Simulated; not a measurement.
C2H3B: results and run times by method

C2H3B (SMILES B.[C]#[C]) has 6 atoms, and is taken here as neutral and with spin multiplicity 1. A run at the RPA@PBE/def2-TZVP level (111 basis functions) took 22 s, on 1 thread of an Intel Xeon at 2.5 GHz (Skylake/Cascade Lake). Every run below took under a minute.

Neighbour distances: C–C 1.16 Å, B–H 1.19 Å. No bond of normal length joins C2 and BH3, which come within 2.52 Å. Single points, computed with an electronic-structure code. Settings: def2-TZVP (111 functions). Each one ran with 1 thread of an Intel Xeon at 2.5 GHz (Skylake/Cascade Lake).

Method            Energy (hartree)  Correlation energy (hartree)  Wall time  Notes
PBE-D4            −102.36302        –                             7.2 s
RPBE-D3(BJ)-ATM   −102.54959        –                             6.6 s
HF                −101.80623        –                             13 s
B3LYP-D3(BJ)-ATM  −102.52440        –                             11 s
LC-ωPBE           −102.39065        –                             14 s
r²SCANh           −102.42425        –                             7.2 s
B2PLYP            −102.42507        –                             13 s       3 frozen orbitals
MP2               −102.15418        −0.34795                      22 s       3 frozen orbitals
RPA@PBE           −102.50524        −0.75115                      22 s       3 frozen orbitals

No ratio to PBE-D4 is drawn for the higher levels, because of searches for a lower state. A busy host probably lengthened several of these runs.

The RPA@PBE run was launched with:
    dft run run.yaml --threads 1 --pin off --max-ram 2610MiB --events-out events.jsonl --progress --plain --runs-dir runs

Times are wall-clock times, each measured once on a host shared with other jobs, which makes it rough. The program was a development build of December 2026, and later builds may differ in speed. Unless noted, its times include a search for a lower state from other starts. The results hold for the settings shown, and need not be converged.
